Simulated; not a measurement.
# Timings for TaN4H9: PBE, CCSD(T) and more

TaN4H9 has 14 atoms, and is taken here as neutral and with spin multiplicity 1. A run at the CCSD(T)/def2-TZVPP level needed 1.9 min, on 8 threads of an AMD EPYC 9R45 (Zen 5). Every run below took under five minutes.

Neighbour distances: Ta–N 2.01 Å, Ta–H 1.78 Å, N–H 1.02 Å. Single points, run with an electronic-structure code. Settings: def2-TZVPP; core potential. Hardware for each run: 8 threads of an AMD EPYC 9R45 (Zen 5).

| Method | Energy (hartree) | Dipole (D) | Wall time | Notes |
| --- | --- | --- | --- | --- |
| PBE-D4 | −281.43981 | 2.73 | 1.0 s | also forces |
| r²SCAN-D4 | −281.58127 | 2.71 | 1.6 s | also forces |
| B3LYP-D4 | −281.71509 | 2.63 | 1.6 s | also forces |
| PBE0-D4 | −281.40058 | 2.63 | 1.6 s | also forces |
| ωB97M-V | −281.48013 | 2.59 | 3.7 s | also forces |
| B2PLYP | −281.37061 | – | 2.1 s |  |
| MP2 | −280.90466 | – | 1.5 s |  |
| CCSD(T) | −280.97678 | – | 1.9 min |  |

With matching settings and hardware, r²SCAN-D4 took about 1.6 times as long as PBE-D4, and ωB97M-V about 3.7 times. No ratio to PBE-D4 is drawn for B2PLYP, MP2 or CCSD(T), since the runs differ in settings.

The CCSD(T) run was launched with `dft run input.yaml --threads 8 --pin off --max-ram 18432MiB --backend cpu --events-out ev --progress --plain --runs-dir out`.

Times are wall-clock times, each measured once on a shared host, where other jobs can slow it. The times of the program are those of a development build of December 2026. Unless noted, its times include a search for a lower state from other starts. The results hold for the settings shown, and need not be converged.
